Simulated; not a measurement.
# What PBE and CCSD(T) cost for Si5H3

Si5H3 has 8 atoms, and is taken here with a charge of +1 and with spin multiplicity 1. A run at the CCSD(T)/def2-TZVPP level (252 basis functions) needed 73 s, on 4 threads of an Arm Neoverse V2, building on an earlier run. Every run below took under five minutes.

Neighbour distances: Si–Si 2.21 to 2.37 Å, Si–H 1.50 to 1.55 Å. Single points, computed with an electronic-structure code. Settings: no search from other starts; started from an earlier run. Each run used 4 threads of an Arm Neoverse V2.

| Method | Basis | Energy (hartree) | Correlation energy (hartree) | HOMO–LUMO gap (eV) | Wall time | Notes |
| --- | --- | --- | --- | --- | --- | --- |
| PBE-D4 | def2-TZVP (203 functions) | −1448.17996 | – | 1.55 | 2.4 s | also forces |
| r²SCAN-D4 | def2-TZVP (203 functions) | −1448.75635 | – | 1.81 | 4.5 s |  |
| B3LYP-D4 | def2-TZVP (203 functions) | −1449.00349 | – | 2.76 | 3.1 s |  |
| PBE0-D4 | def2-TZVP (203 functions) | −1448.29426 | – | 3.10 | 3.1 s |  |
| B2PLYP | def2-TZVP (203 functions) | −1448.27745 | – | – | 5.5 s | 25 frozen orbitals |
| CCSD(T) | def2-TZVPP (252 functions) | −1446.64641 | −0.61162 | – | 73 s | 25 frozen orbitals |

No ratio to PBE-D4/def2-TZVP is drawn for the higher levels, since the runs differ in settings.

The CCSD(T)/def2-TZVPP run was launched with `dft run in.yaml --threads 4 --pin off --events-out ev --progress --plain --max-ram 4787MiB`.

Times are wall-clock times, each measured once on a shared host, where other jobs can slow it. The program was a development build of December 2026, and later builds may differ in speed. Results belong to these settings; their convergence is not shown here.
